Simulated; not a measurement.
What B97 and RPA@HF cost for CH2BrFO2Si

CH2BrFO2Si has 8 atoms, and is taken here with a charge of +1 and with spin multiplicity 2. A run at the RPA@HF/def2-mTZVPP level (164 basis functions) needed 43 s, on 4 threads of an Arm Neoverse V2. Every run below took under five minutes.

Neighbour distances include: C–Br 1.95 Å, Si–O 1.68 Å, Si–C 2.14 Å, C–F 1.33 Å. Single points, run with an electronic-structure code. Each one ran with 4 threads of an Arm Neoverse V2.

Method  Basis                        Energy (hartree)  Correlation energy (hartree)  Wall time  Notes
B97     STO-3G (49 functions)        −3117.28440       –                             15 s       unrestricted; density fitting; also forces
MP2     def2-TZVPD (275 functions)   −3150.59357       −1.22141                      76 s       18 frozen orbitals; unrestricted
RPA@HF  def2-mTZVPP (164 functions)  −3150.38744       −1.05004                      43 s       23 frozen orbitals; restricted open-shell

No ratio to B97/STO-3G is drawn for MP2/def2-TZVPD or RPA@HF/def2-mTZVPP, since the runs differ in settings.

The RPA@HF/def2-mTZVPP run was launched with:
    dft run in.yaml --threads 4 --pin off --events-out ev --progress --plain --max-ram 10444MiB

Each time is the wall time of a single run on a shared host, where other jobs can slow it. The program was a development build of December 2026, and later builds may differ in speed. Unless noted, its times include a search for a lower state from other starts. The results hold for the settings shown, and need not be converged.
